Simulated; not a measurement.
# How long does HSE06 take for VSi32C32?

The system is a supercell of composition VSi32C32 with a charge of +4 per cell. A run at the HSE06 level (65 atoms, 1×1×1 shifted k mesh) took 7.5 min, on 7 threads of an Arm Neoverse V2. Every run below took under ten minutes.

Starting cell: 65 atoms, edges of 8.714 Å, angles of 90°, 10.18 Å³ per atom. Relaxation of the atoms, computed with an electronic-structure code. Further output: populations. Settings: plane waves to 420 eV with PAW; a 1×1×1 shifted k mesh; spin-polarised; symmetry off. PBEsol took 95 s on 7 threads of an Arm Neoverse V2. Result: gap 0.23 eV, net moment 1.00 μB.

Cell: 65 atoms, edges of 8.714 Å, angles of 90°, 10.18 Å³ per atom. Its atoms' positions may differ from those above. Single point with forces, populations and analysis of states, computed with an electronic-structure code. Settings: plane waves to 420 eV with PAW; a 1×1×1 shifted k mesh; spin-polarised; symmetry off. HSE06 took 7.5 min on 7 threads of an Arm Neoverse V2. Result: largest force 0.554 eV/Å.

At one k point in this cell, the results of HSE06 may be off. The forces show that the atoms are well away from equilibrium.

The HSE06 run was launched with `dft run in.yaml --threads 7 --pin off --max-ram 13300MiB --runs-dir r --events-out ev --progress --plain`.

Each time is the wall time of a single run on a shared host, where other jobs can slow it. The program was a development build of December 2026, and later builds may differ in speed. With spin, its times can include a search for a lower state. Gaps lie between the cell's highest filled and lowest empty level on the k mesh. The 1×1×1 mesh is coarse, and a denser one would cost more. The results hold for the settings shown, and need not be converged.
